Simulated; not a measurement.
# The cost of calculations on C2H4Si2

C2H4Si2 (SMILES C1=C[SiH2][Si]1) has 8 atoms, and is taken here as neutral and with spin multiplicity 1. A run at the CCSD(T)/def2-TZVP level (160 basis functions) finished in 36 s, on 2 threads of an Intel Xeon at 2.5 GHz (Skylake/Cascade Lake).

Neighbour distances include: Si–Si 2.39 Å, Si–C 1.85 to 1.87 Å, C–C 1.38 Å, Si–H 1.49 to 1.50 Å. Single points, computed with an electronic-structure code. Hardware for each run: 2 threads of an Intel Xeon at 2.5 GHz (Skylake/Cascade Lake).

| Method | Basis | Energy (hartree) | Correlation energy (hartree) | HOMO–LUMO gap (eV) | Dipole (D) | Wall time | Notes |
| --- | --- | --- | --- | --- | --- | --- | --- |
| PBE0 | def2-TZVPD (196 functions) | −657.21734 | – | 4.21 | 1.03 | 9.9 s | also forces |
| CCSD(T) | def2-TZVP (160 functions) | −656.47430 | −0.59645 | – | – | 36 s | 12 frozen orbitals |

No ratio is drawn from the two times, since the runs differ in settings.

Another geometry was used too. Neighbour distances include: Si–Si 2.37 Å, Si–C 1.90 to 1.92 Å, C–C 1.34 Å, Si–H 1.48 Å. Single point, run with an electronic-structure code. Settings: def2-SVP (84 functions); no search from other starts. r²SCAN-D4 took 2.4 s on 2 threads of an Intel Xeon at 2.5 GHz (Skylake/Cascade Lake). Result: energy −657.15476 hartree.

The CCSD(T)/def2-TZVP run was launched with `dft run input.yaml --threads 2 --pin off --max-ram 4350MiB --events-out events.jsonl --progress --plain --runs-dir runs`.

Times are wall-clock times, each measured once on a host shared with other jobs, which makes it rough. The times of the program are those of a development build of December 2026. Unless noted, its times include a search for a lower state from other starts. Results belong to these settings; their convergence is not shown here.
